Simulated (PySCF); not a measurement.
# C8H9PS: results and run times by method

C8H9PS (SMILES S=[PH]1Cc2ccccc2C1) has 19 atoms, and is taken here as neutral and with spin multiplicity 1. An NMR calculation at the PBE0/pcSseg-1 level (229 basis functions) needed 68 s in PySCF, on 1 thread of an Intel Xeon Platinum 8259CL (Cascade Lake). Every run below took under five minutes.

Neighbour distances include: P–S 1.94 Å, C–P 1.85 Å, C–C 1.39 to 1.50 Å, P–H 1.43 Å. NMR calculations, run with PySCF 2.14.0 (with in-house routines). Settings: pcSseg-1 (229 functions); density fitting. Each one ran with 1 thread of an Intel Xeon Platinum 8259CL (Cascade Lake).
- B97-2: 62 s; mean C shielding 73.8 ppm, mean H shielding 26.06 ppm, HOMO–LUMO gap 5.53 eV
- PBE0 (continuum solvent, acetone; also field gradients): 68 s; mean C shielding 72.2 ppm, mean H shielding 25.68 ppm, HOMO–LUMO gap 6.35 eV

No ratio is drawn from the two times, since the runs differ in settings.

Times are wall-clock times, each measured once on a shared host, where other jobs can slow it. The results hold for the settings shown, and need not be converged.
